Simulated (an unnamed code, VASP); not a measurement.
# TiFe at 5 levels of theory: results, times and hardware

The system is a crystal of composition TiFe. A relaxation of cell and atoms at the PBEsol0 level (2 atoms, 5×5×5 k mesh) needed 86 s in the unnamed code, on 2 threads of an Intel Xeon Platinum 8488C (Sapphire Rapids).

Starting cell: 2 atoms, space group Pm-3m, edges of 2.976 Å, angles of 90°, 13.18 Å³ per atom. Relaxations of cell and atoms, computed with the unnamed code.

| Method | Basis | k mesh | Relaxed volume (Å³/atom) | Gap (eV) | Wall time | Hardware | Notes |
| --- | --- | --- | --- | --- | --- | --- | --- |
| PBE | PAW, 420 eV | 14×14×14 | 12.89 | none | 20 s | 2 threads, Arm Neoverse V2 | spin-polarised; also populations and fields on a grid |
| r²SCAN | PAW, 500 eV | 14×14×14 | 12.69 | none | 29 s | 1 thread, Arm Neoverse V2 | no spin polarisation |
| PBEsol0 | PAW, 420 eV | 5×5×5 | 13.15 | 0.38 | 86 s | 2 threads, Intel Xeon Platinum 8488C (Sapphire Rapids) | spin-polarised |
| PBEsol0 | PAW, 420 eV | 5×5×5 | 13.15 | 0.38 | 50 s | 1 × NVIDIA H100 + 2 threads, AMD EPYC 7R13 (Zen 3) | spin-polarised; also fields on a grid |

No ratio to PBE is drawn for r²SCAN, PBEsol0 (CPU) or PBEsol0 (GPU), since the runs differ in hardware and settings.

The cell is the same as at the start above. Single points with populations, run with VASP 6.6.1. Settings: spin-polarised.

| Method | Basis | k mesh | Gap (eV) | Pressure (GPa) | Net moment (μB) | Hardware |
| --- | --- | --- | --- | --- | --- | --- |
| PBEsol | PAW (Fe, Ti_sv), 600 eV | 16×16×16 | none | −11.8 | 0.00 | 1 MPI rank, Intel Xeon Platinum 8481C (Sapphire Rapids) |
| r²SCAN | PAW (Fe, Ti_sv), 660 eV | 6×6×6 | none | −6.4 | 0.02 | 1 MPI rank, Intel Xeon Platinum 8488C (Sapphire Rapids) |
| r²SCAN50 | PAW (Fe, Ti_sv), 580 eV | 5×5×5 | 3.23 | −6.3 | 0.00 | 1 MPI rank, AMD EPYC 7R13 (Zen 3) |

The PBEsol0 (CPU) run was launched with `dft run input.yaml --threads 2 --pin off --max-ram 5632MiB --backend cpu --events-out ev --progress --plain --runs-dir out`.

Times are wall-clock times, each measured once on a shared host, where other jobs can slow it. Other jobs may have used the GPU too. The times of the unnamed code are those of a development build of December 2026. With spin, its times can include a search for a lower state. Gaps are read on the k mesh, which can miss the band edges. Some runs may not have reached the lowest state. Results belong to these settings; their convergence is not shown here.
